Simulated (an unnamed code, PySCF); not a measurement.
# How long does CCSD(T) take for C2H6Se?

C2H6Se (SMILES CC[SeH]) has 9 atoms, and is taken here as neutral and with spin multiplicity 1. A run at the CCSD(T)/def2-TZVP level (146 basis functions) took 23 s in the unnamed code, on 2 threads of an Arm Neoverse V2.

Neighbour distances: C–Se 1.99 Å, C–C 1.52 Å, Se–H 1.47 Å, C–H 1.09 to 1.10 Å. Single points, run with the unnamed code. Each run used 2 threads of an Arm Neoverse V2.

| Method | Basis | Energy (hartree) | Correlation energy (hartree) | HOMO–LUMO gap (eV) | Dipole (D) | Wall time | Notes |
| --- | --- | --- | --- | --- | --- | --- | --- |
| PBE0 | def2-TZVPD (185 functions) | −2481.01834 | – | 6.30 | 1.64 | 4.2 s | also forces |
| CCSD(T) | def2-TZVP (146 functions) | −2479.77502 | −0.67765 | – | – | 23 s | 11 frozen orbitals |

No cost ratio is given, since the runs differ in settings.

Another geometry was used too. Neighbour distances: C–Se 1.96 Å, C–C 1.51 Å, Se–H 1.47 Å, C–H 1.09 Å. Single point, computed with PySCF 2.14.0. Settings: ccECP-cc-pVTZ (171 functions); core potential. MP2 result: energy −24.20744 hartree, correlation energy −0.51921 hartree.

The geometry is the same as just above. Single point with forces, run with the unnamed code. Settings: aug-cc-pVDZ (136 functions). B2PLYP (11 frozen orbitals) took 74 s on 1 thread of an Arm Neoverse V1. Result: energy −2480.83661 hartree.

Another geometry was used too. Neighbour distances: C–Se 1.98 Å, C–C 1.51 Å, Se–H 1.45 Å, C–H 1.09 Å. Single point, run with the unnamed code. Settings: def2-SVP (90 functions); no search from other starts. r²SCAN-D4 took 1.2 s on 2 threads of an Arm Neoverse V2. Result: energy −2480.96171 hartree.

The CCSD(T)/def2-TZVP run was launched with `dft run input.yaml --threads 2 --pin off --max-ram 4350MiB --events-out events.jsonl --progress --plain --runs-dir runs`.

Times are wall-clock times, each measured once on a host shared with other jobs, which makes it rough. The times of the unnamed code are those of a development build of December 2026. Unless noted, its times include a search for a lower state from other starts. The results hold for the settings shown, and need not be converged.
